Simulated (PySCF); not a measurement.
# C3H5FSi at 2 levels of theory: results, times and hardware

C3H5FSi (SMILES F[SiH2]C1C=C1) has 10 atoms, and is taken here as neutral and with spin multiplicity 1. An NMR calculation at the PBE0/pcSseg-1 level (117 basis functions) needed 5.9 s in PySCF, on 1 thread of an Arm Neoverse V1. Every run below took under a minute.

Neighbour distances include: Si–F 1.61 Å, Si–C 1.88 Å, C–C 1.29 to 1.52 Å, Si–H 1.46 Å. NMR calculation, run with PySCF 2.14.0 (with in-house routines). Settings: pcSseg-1 (117 functions); density fitting. PBE0 took 5.9 s on 1 thread of an Arm Neoverse V1. Result: mean C shielding 108.3 ppm, mean H shielding 26.71 ppm, HOMO–LUMO gap 6.76 eV.

The geometry is the same as above. Single point, computed with PySCF 2.14.0 (with in-house routines). Settings: def2-TZVP (191 functions); density fitting. TPSS took 20 s on 1 thread of an Arm Neoverse V1. Result: energy −506.77312 hartree, HOMO–LUMO gap 4.71 eV, dipole 2.40 D.

Each time is the wall time of a single run on a host shared with other jobs, which makes it rough. The results hold for the settings shown, and need not be converged.
